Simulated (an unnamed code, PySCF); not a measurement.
# Timings for C6H19AlO4Ti: PBE, CCSD(T) and more

C6H19AlO4Ti has 31 atoms, and is taken here as neutral and with spin multiplicity 1.

Neighbour distances include: Ti–Al 3.35 Å, Ti–O 1.76 to 1.89 Å, Al–O 1.96 Å, Al–C 1.99 to 2.01 Å. Single points, computed with the unnamed code. Each run used one NVIDIA H100 GPU and 4 threads of an AMD EPYC 7R13 (Zen 3).

| Method | Basis | Energy (hartree) | Dipole (D) | Wall time | Notes |
| --- | --- | --- | --- | --- | --- |
| LDA | def2-TZVPP | −1625.87814 | 2.76 | 6.9 s | also forces |
| PBE-D4 | def2-TZVPP | −1632.39119 | 2.91 | 7.5 s | also forces |
| B97M-V | def2-TZVPP | −1633.02193 | 3.03 | 11 s | also forces |
| r²SCAN-D4 | def2-TZVPP | −1633.04263 | 2.98 | 8.3 s | also forces |
| B3LYP-D4 | def2-TZVPP | −1633.47579 | 3.00 | 8.9 s | also forces |
| PBE0-D4 | def2-TZVPP | −1632.45445 | 2.97 | 7.5 s | also forces |
| ωB97M-V | def2-TZVPP | −1633.05506 | 3.05 | 13 s | also forces |
| PBE-QIDH | def2-TZVPP | −1632.15932 | – | 10 s |  |
| MP2 | def2-TZVPP | −1631.08313 | – | 6.7 s |  |
| CCSD(T) | def2-SVP (264 functions) | −1629.87619 | – | 20 s |  |

No ratio to PBE-D4/def2-TZVPP is drawn for the higher levels, because of different settings or a GPU on a shared host.

Another geometry was used too. Neighbour distances include: Ti–Al 3.35 Å, Ti–O 1.76 to 1.89 Å, Al–O 1.97 Å, Al–C 1.99 to 2.00 Å. Single points, computed with PySCF 2.14.0. Settings: density fitting. Each run used 8 threads of an Intel Xeon 6975P-C (Granite Rapids).

| Method | Basis | Energy (hartree) | Correlation energy (hartree) | HOMO–LUMO gap (eV) | Dipole (D) | Notes |
| --- | --- | --- | --- | --- | --- | --- |
| PBE-D4 | def2-TZVPP (682 functions) | −1632.38874 | – | 1.68 | 5.38 |  |
| r²SCAN-D4 | def2-TZVPP (682 functions) | −1633.03996 | – | 1.98 | 5.49 |  |
| B3LYP-D4 | def2-TZVPP (682 functions) | −1633.47366 | – | 3.38 | 5.54 |  |
| B2PLYP | def2-TZVPP (682 functions) | −1632.66270 | – | – | – | 20 frozen orbitals |
| MP2 | def2-TZVPP (682 functions) | −1631.08022 | −2.56971 | – | – | 20 frozen orbitals |
| CCSD(T) | def2-SVP (284 functions) | −1629.87353 | −2.20358 | – | – | 20 frozen orbitals |

The CCSD(T)/def2-SVP (PySCF) run was launched with `python input.py`.

Each time is the wall time of a single run on a host shared with other jobs, which makes it rough. Other jobs may have used the GPU too. The times of the unnamed code are those of a development build of December 2026. Unless noted, its times include a search for a lower state from other starts. The results hold for the settings shown, and need not be converged.
